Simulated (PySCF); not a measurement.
How long does B3LYP take for C10H17NSi?

C10H17NSi (SMILES C=C[Si](C=C)(C=C)N1CCCC1) has 29 atoms, and is taken here as neutral and with spin multiplicity 1. An NMR calculation at the B3LYP/pcSseg-1 level (296 basis functions) finished in 64 s in PySCF, on 2 threads of an Intel Xeon Platinum 8488C (Sapphire Rapids).

Neighbour distances include: Si–N 1.74 Å, Si–C 1.87 to 1.88 Å, C–N 1.46 Å, C–C 1.34 to 1.53 Å. NMR calculations, computed with PySCF 2.14.0 (with in-house routines). Settings: pcSseg-1 (296 functions); density fitting. Each run used 2 threads of an Intel Xeon Platinum 8488C (Sapphire Rapids).

Method  Mean C shielding (ppm)  Mean H shielding (ppm)  HOMO–LUMO gap (eV)  Wall time  Notes
B3LYP   76.2                    26.98                   4.97                64 s
PBE0    81.7                    26.80                   5.37                75 s       also field gradients and fields on a grid

No cost ratio is given, since the runs differ in settings.

Times are wall-clock times, each measured once on a host shared with other jobs, which makes it rough. Results belong to these settings; their convergence is not shown here.
